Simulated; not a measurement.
TlH2: results and run times by method

TlH2 has 3 atoms, and is taken here with a charge of −1 and with spin multiplicity 3, which need not be its ground state. A run at the CCSD(T)/def2-TZVPPD level (90 basis functions) took 1.9 s, on 4 threads of an Arm Neoverse V2, building on an earlier run. Every run below took under ten seconds.

Neighbour distances: Tl–H 1.80 Å. Single points, computed with an electronic-structure code. Settings: unrestricted; no search from other starts; core potential; started from an earlier run. Each run used 4 threads of an Arm Neoverse V2.

Method     Basis                       Energy (hartree)  Correlation energy (hartree)  Wall time  Notes
PBE-D4     def2-TZVPD (74 functions)   −173.68091        –                             0.50 s
r²SCAN-D4  def2-TZVPD (74 functions)   −173.73113        –                             1.1 s
B3LYP-D4   def2-TZVPD (74 functions)   −173.72132        –                             0.55 s
ωB97M-V    def2-TZVPD (74 functions)   −173.55435        –                             1.8 s
ωB97X-V    def2-TZVPD (74 functions)   −173.60897        –                             1.6 s
PBE-QIDH   def2-TZVPD (74 functions)   −173.41241        –                             0.85 s     4 frozen orbitals
MP2        def2-TZVPD (74 functions)   −172.97698        −0.37904                      0.35 s     4 frozen orbitals
RPA@PBE    def2-TZVPD (74 functions)   −173.10618        −0.53449                      0.80 s     4 frozen orbitals
CCSD(T)    def2-TZVPPD (90 functions)  −172.98584        −0.38749                      1.9 s      4 frozen orbitals

No ratio to PBE-D4/def2-TZVPD is drawn for the higher levels, because of different settings or a start from an earlier run. The highest filled level lies above zero in at least one run, where the extra charge is then held only by the finite basis.

The CCSD(T)/def2-TZVPPD run was launched with:
    dft run in.yaml --threads 4 --pin off --events-out ev --progress --plain --max-ram 3916MiB

Each time is the wall time of a single run on a shared host, where other jobs can slow it. The times of the program are those of a development build of December 2026. Results belong to these settings; their convergence is not shown here.
